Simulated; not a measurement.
Timings for Ba2Ge: PBE, HSE06 and more

The system is a crystal of composition Ba2Ge. A run at the HSE06 level (3 atoms, 4×4×4 k mesh) needed 24 s, on 4 threads of an Arm Neoverse V1. Every run below took under five minutes.

Cell: 3 atoms, space group Fm-3m, edges of 5.672 Å, angles of 60°, 43.02 Å³ per atom. Single points with forces and stress, run with an electronic-structure code. Settings: no spin polarisation.

Method  Basis        k mesh  Gap (eV)  Pressure (GPa)  Wall time  Hardware                    Notes
PBE     PAW, 420 eV  6×6×6   none      0.1             2.4 s      4 threads, Arm Neoverse N1  also bands on a path
PBEsol  PAW, 420 eV  4×4×4   none      −1.3            3.2 s      4 threads, Arm Neoverse V1
r²SCAN  PAW, 500 eV  4×4×4   0.17      −0.1            3.4 s      2 threads, Arm Neoverse V1
HSE06   PAW, 420 eV  4×4×4   0.35      0.2             24 s       4 threads, Arm Neoverse V1
PBE0    PAW, 420 eV  4×4×4   0.96      0.3             64 s       2 threads, Arm Neoverse V2  also bands on a path

No ratio to PBE is drawn for r²SCAN, HSE06 or PBE0, since the runs differ in hardware and settings. HSE06 gives a gap of 0.35 eV where PBEsol gives none.

The starting cell is the same as above. Relaxation of cell and atoms, computed with an electronic-structure code. Settings: plane waves to 420 eV with PAW; a 4×4×4 k mesh; no spin polarisation. HSE06 took 85 s on 2 threads of an Arm Neoverse V2. Result: relaxed volume 43.45 Å³/atom, gap 0.36 eV.

Starting cell: 3 atoms, space group Fm-3m, edges of 5.678 Å, angles of 60°, 43.16 Å³ per atom. Relaxations of cell and atoms, run with an electronic-structure code. Settings: a 6×6×6 k mesh; no spin polarisation. Hardware for each run: 2 threads of an Arm Neoverse V2.

Method  Basis        Relaxed volume (Å³/atom)  Gap (eV)  Wall time
PBEsol  PAW, 420 eV  40.49                     none      6.4 s
r²SCAN  PAW, 500 eV  43.02                     0.17      8.4 s

No cost ratio is given, since the runs differ in settings.

The HSE06 (single point) run was launched with:
    dft run input.yaml --threads 4 --pin off --max-ram 3686MiB --backend cpu --events-out ev --progress --plain --runs-dir out

Each time is the wall time of a single run on a host shared with other jobs, which makes it rough. The times of the program are those of a development build of December 2026. Gaps are read on the k mesh, which can miss the band edges. Results belong to these settings; their convergence is not shown here.
